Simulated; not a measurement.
CH8AlBSn: results and run times by method

CH8AlBSn (SMILES [BH2][SnH2][AlH][CH3]) has 12 atoms, and is taken here as neutral and with spin multiplicity 1. A run at the CCSD(T)/def2-TZVPP level (266 basis functions) took 77 s, on 4 threads of an Intel Xeon Platinum 8581C (Emerald Rapids). Every run below took under five minutes.

Neighbour distances include: Al–Sn 2.67 Å, B–Sn 2.22 Å, Al–C 1.95 Å, Sn–H 1.71 to 1.72 Å. Single points, run with an electronic-structure code. Settings: core potential. Each run used 4 threads of an Intel Xeon Platinum 8581C (Emerald Rapids).

Method      Basis                       Energy (hartree)  Correlation energy (hartree)  HOMO–LUMO gap (eV)  Dipole (D)  Wall time  Notes
LDA         def2-TZVPP (266 functions)  −522.35751        –                             2.55                –           0.80 s
revPBE-D4   def2-TZVPP (266 functions)  −524.46944        –                             2.69                –           1.1 s
B97M-V      def2-TZVPP (266 functions)  −524.43605        –                             3.03                –           4.2 s
r²SCAN-D4   def2-TZVPP (266 functions)  −524.48360        –                             3.11                1.36        2.2 s      also forces
HSE06-D4    def2-TZVPP (266 functions)  −524.26780        –                             3.66                –           1.9 s
PBE0-D4     def2-TZVPP (266 functions)  −524.28132        –                             4.42                –           1.6 s
r²SCANh-D4  def2-TZVPP (266 functions)  −524.46956        –                             3.75                –           2.4 s
B2PLYP      def2-TZVPP (266 functions)  −524.07510        –                             –                   –           3.1 s      11 frozen orbitals
MP2         def2-QZVPP (506 functions)  −523.40831        −0.93256                      –                   –           14 s       11 frozen orbitals
RPA@PBE     def2-TZVPP (266 functions)  −523.59114        −1.18264                      –                   –           3.4 s      11 frozen orbitals
CCSD(T)     def2-TZVPP (266 functions)  −523.23355        −0.76957                      –                   –           77 s       11 frozen orbitals

At the same numerical settings on the same kind of machine, B2PLYP/def2-TZVPP took about 2.8 times as long as revPBE-D4/def2-TZVPP, RPA@PBE/def2-TZVPP about 3.1 times and CCSD(T)/def2-TZVPP about 70 times. No ratio to revPBE-D4/def2-TZVPP is drawn for r²SCAN-D4/def2-TZVPP or MP2/def2-QZVPP, since the runs differ in settings.

The CCSD(T)/def2-TZVPP run was launched with:
    dft run in.yaml --threads 4 --pin off --events-out ev --progress --plain --max-ram 10444MiB

Each time is the wall time of a single run on a host shared with other jobs, which makes it rough. The times of the program are those of a development build of December 2026. Unless noted, its times include a search for a lower state from other starts. Results belong to these settings; their convergence is not shown here.
